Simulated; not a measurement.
# How long does CCSD(T) take for Ta2S4?

Ta2S4 has 6 atoms, and is taken here with a charge of +1 and with spin multiplicity 2. A run at the CCSD(T)/def2-SVP level (136 basis functions) finished in 2.8 min, on 4 threads of an Arm Neoverse V2, building on an earlier run. Every run below took under five minutes.

Neighbour distances: Ta–Ta 2.59 Å, Ta–S 2.17 to 3.01 Å, S–S 2.18 Å. Single points, computed with an electronic-structure code. Settings: unrestricted; no search from other starts; core potential; started from an earlier run. Hardware for each run: 4 threads of an Arm Neoverse V2.

| Method | Basis | Energy (hartree) | Correlation energy (hartree) | Wall time | Notes |
| --- | --- | --- | --- | --- | --- |
| LDA | def2-TZVP (228 functions) | −1701.13928 | – | 4.0 s |  |
| revPBE-D4 | def2-TZVP (228 functions) | −1706.65393 | – | 10 s |  |
| B97M-V | def2-TZVP (228 functions) | −1706.37516 | – | 35 s |  |
| r²SCAN-D4 | def2-TZVP (228 functions) | −1706.74060 | – | 28 s |  |
| PBE0-D4 | def2-TZVP (228 functions) | −1706.20958 | – | 20 s |  |
| MP2 | def2-TZVP (228 functions) | −1704.18792 | −1.33445 | 14 s | 20 frozen orbitals |
| CCSD(T) | def2-SVP (136 functions) | −1703.38277 | −1.12361 | 2.8 min | 20 frozen orbitals |

No ratio to LDA/def2-TZVP is drawn for the higher levels, because of different settings or a start from an earlier run. ⟨S²⟩ of the unrestricted determinant reaches 1.53, against 0.75 for a pure spin state. The T1 diagnostic reaches 0.052, so coupled cluster is less dependable here than usual.

The CCSD(T)/def2-SVP run was launched with `dft run in.yaml --threads 4 --pin off --events-out ev --progress --plain --max-ram 4787MiB`.

Each time is the wall time of a single run on a host shared with other jobs, which makes it rough. The program was a development build of December 2026, and later builds may differ in speed. The results hold for the settings shown, and need not be converged.
